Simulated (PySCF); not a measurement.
# C5H5NO: results and run times by method

C5H5NO (SMILES C=Nc1ccoc1) has 12 atoms, and is taken here as neutral and with spin multiplicity 1. An NMR calculation at the PBE0/pcSseg-1 level (144 basis functions) needed 32 s in PySCF, on 1 thread of an Intel Xeon Platinum 8259CL (Cascade Lake). Every run below took under a minute.

Neighbour distances: C–O 1.34 Å, C–N 1.26 to 1.38 Å, C–C 1.36 to 1.43 Å, C–H 1.07 to 1.09 Å. NMR calculations, computed with PySCF 2.14.0 (with in-house routines). Settings: density fitting. Each run used 1 thread of an Intel Xeon Platinum 8259CL (Cascade Lake).

| Method | Basis | Mean C shielding (ppm) | Mean H shielding (ppm) | HOMO–LUMO gap (eV) | Wall time | Notes |
| --- | --- | --- | --- | --- | --- | --- |
| LDA | pcSseg-0 (73 functions) | 45.3 | 25.17 | 3.30 | 10 s |  |
| PBE0 | pcSseg-1 (144 functions) | 47.2 | 24.34 | 5.53 | 32 s | also field gradients and fields on a grid |

No cost ratio is given, since the runs differ in settings.

Each time is the wall time of a single run on a host shared with other jobs, which makes it rough. The results hold for the settings shown, and need not be converged.
